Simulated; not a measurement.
# Timings for Hf2Ti2Ge3: PBE and r²SCAN

The system is a crystal of composition Hf2Ti2Ge3. A run at the r²SCAN level (7 atoms, 12×12×12 k mesh) finished in 2.2 min, on 1 thread of an Intel Xeon Platinum 8488C (Sapphire Rapids). Every run below took under five minutes.

Cell: 7 atoms, space group I4/mmm, edges of 10.434 Å, angles of 160.7°, 160.7° and 27.5°, 17.79 Å³ per atom. Single points with forces and stress, computed with an electronic-structure code. Settings: a 12×12×12 k mesh; no spin polarisation. Hardware for each run: 1 thread of an Intel Xeon Platinum 8488C (Sapphire Rapids).

| Method | Basis | Gap (eV) | Pressure (GPa) | Largest force (eV/Å) | Wall time | Notes |
| --- | --- | --- | --- | --- | --- | --- |
| PBE | PAW, 420 eV | none | 0.0 | 0.002 | 3.9 min | also bands on a path, DOS, Bader charges, populations and fields on a grid |
| r²SCAN | PAW, 500 eV | none | −2.0 | 0.090 | 2.2 min |  |

No ratio is drawn from the two times, since the runs differ in settings.

The r²SCAN run was launched with `dft run input.yaml --threads 1 --pin off --max-ram 2560MiB --backend cpu --events-out ev --progress --plain --runs-dir out`.

Each time is the wall time of a single run on a shared host, where other jobs can slow it. The times of the program are those of a development build of December 2026. Results belong to these settings; their convergence is not shown here.
